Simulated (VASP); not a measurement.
# Pd8S8O31 at 2 levels of theory: results, times and hardware

The system is a supercell of composition Pd8S8O31 with a charge of +2 per cell. A run at the HSE06 level (47 atoms, 1×1×1 k mesh) finished in 6.9 min in VASP, on one NVIDIA H100 GPU and 1 MPI rank on an Intel Xeon Platinum 8481C (Sapphire Rapids).

Cell: 47 atoms, edges of 9.912, 9.492 and 9.694 Å, angles of 62.2°, 72° and 59.9°, 14.78 Å³ per atom. Single point with forces, stress and fields on a grid, run with VASP 6.6.1. Settings: plane waves to 520 eV with PAW (O, Pd, S); a 1×1×1 k mesh; no spin polarisation. HSE06 (PRECFOCK = Fast) took 6.9 min on one NVIDIA H100 GPU and 1 MPI rank on an Intel Xeon Platinum 8481C (Sapphire Rapids). Result: largest force 1.428 eV/Å.

The forces show that the atoms are well away from equilibrium. The time of HSE06 includes a first step with PBE, which took 96 s.

Cell: 47 atoms, edges of 9.912, 9.492 and 9.694 Å, angles of 62.2°, 72° and 59.9°, 14.78 Å³ per atom. Its atoms' positions may differ from those above. Single point with forces and stress, run with VASP 6.6.1. Settings: plane waves to 520 eV with PAW (O, Pd, S); a 1×1×1 shifted k mesh; no spin polarisation. PBEsol took 19 min with 1 MPI rank on an AMD EPYC 7R13 (Zen 3). Result: largest force 0.160 eV/Å.

Each step of the HSE06 run was launched with `mpirun -np 1 vasp_gam > vasp.out`.

Times are wall-clock times, each measured once on a host shared with other jobs, which makes it rough. Other jobs may have used the GPU too. The 1×1×1 mesh is coarse, and a denser one would cost more. The results hold for the settings shown, and need not be converged.
